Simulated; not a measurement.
# How long does CCSD(T) take for CHB2S?

CHB2S has 5 atoms, and is taken here with a charge of +1 and with spin multiplicity 1. A run at the CCSD(T)/def2-TZVPP level (149 basis functions) finished in 15 s, on 2 threads of an Arm Neoverse V2.

Neighbour distances: B–S 1.70 to 2.00 Å, B–C 1.44 to 1.50 Å, B–B 1.85 Å, B–H 1.18 Å. Single points, run with an electronic-structure code. Settings: def2-TZVPP (149 functions). Each one ran with 2 threads of an Arm Neoverse V2.
- PBE-D4: 1.6 s; energy −485.87862 hartree
- r²SCAN-D4: 3.0 s; energy −486.08663 hartree
- B3LYP-D4: 2.1 s; energy −486.19451 hartree
- PBE0-D4: 1.9 s; energy −485.91037 hartree, HOMO–LUMO gap 3.37 eV
- ωB97M-V: 6.0 s; energy −486.11362 hartree
- CCSD(T) (8 frozen orbitals): 15 s; energy −485.47297 hartree, correlation energy −0.54001 hartree

On like hardware and at like settings, r²SCAN-D4 took about 1.9 times as long as PBE-D4, ωB97M-V about 3.9 times and CCSD(T) about 9.4 times.

The CCSD(T) run was launched with `dft run in.yaml --threads 2 --pin off --events-out ev --progress --plain --max-ram 4352MiB`.

Times are wall-clock times, each measured once on a host shared with other jobs, which makes it rough. The program was a development build of December 2026, and later builds may differ in speed. Unless noted, its times include a search for a lower state from other starts. The results hold for the settings shown, and need not be converged.
